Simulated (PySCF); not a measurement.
# The cost of calculations on C6H5FO

C6H5FO (SMILES FC12C=CC(C=C1)O2) has 13 atoms, and is taken here as neutral and with spin multiplicity 1. An NMR calculation at the B3LYP/pcSseg-1 level (161 basis functions) needed 16 s in PySCF, on 1 thread of an Arm Neoverse V1. Every run below took under a minute.

Neighbour distances: C–F 1.34 Å, C–O 1.41 to 1.43 Å, C–C 1.32 to 1.54 Å, C–H 1.07 to 1.08 Å. NMR calculations, run with PySCF 2.14.0 (with in-house routines). Settings: pcSseg-1 (161 functions); density fitting. Hardware for each run: 1 thread of an Arm Neoverse V1.
- B3LYP: 16 s; mean C shielding 40.6 ppm, mean H shielding 24.99 ppm, HOMO–LUMO gap 5.31 eV
- PBE0 (also field gradients): 18 s; mean C shielding 46.8 ppm, mean H shielding 24.77 ppm, HOMO–LUMO gap 5.76 eV

No ratio is drawn from the two times, since the runs differ in settings.

Each time is the wall time of a single run on a shared host, where other jobs can slow it. Results belong to these settings; their convergence is not shown here.
